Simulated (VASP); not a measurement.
# What PBE and r²SCAN cost for Ni5C2

The system is a slab of composition Ni5C2. A run at the r²SCAN+rVV10 level (7 atoms, 12×12×1 k mesh) took 37 min in VASP, with 1 MPI rank on an Intel Xeon 6975P-C (Granite Rapids).

Cell: 7 atoms, edges of 2.492, 2.492 and 23.336 Å, angles of 90°, 90° and 120°. Single points with forces, stress and populations, computed with VASP 6.6.1. Settings: plane waves to 520 eV with PAW (C, Ni); a 12×12×1 k mesh; spin-polarised. Each run used 1 MPI rank on an Intel Xeon 6975P-C (Granite Rapids).
- LDA: 5.8 min; no gap, largest force 0.736 eV/Å, net moment 2.83 μB
- PBE: 6.5 min; no gap, largest force 0.173 eV/Å, net moment 3.33 μB
- SCAN+rVV10: 46 min; no gap, largest force 0.470 eV/Å, net moment 3.80 μB
- r²SCAN+rVV10: 37 min; no gap, largest force 0.389 eV/Å, net moment 3.73 μB

No ratio to PBE is drawn for SCAN+rVV10 or r²SCAN+rVV10, because of possibly different loads on the hosts.

The r²SCAN+rVV10 run was launched with `mpirun -np 1 vasp_std > vasp.out`.

Times are wall-clock times, each measured once on a shared host, where other jobs can slow it. The results hold for the settings shown, and need not be converged.
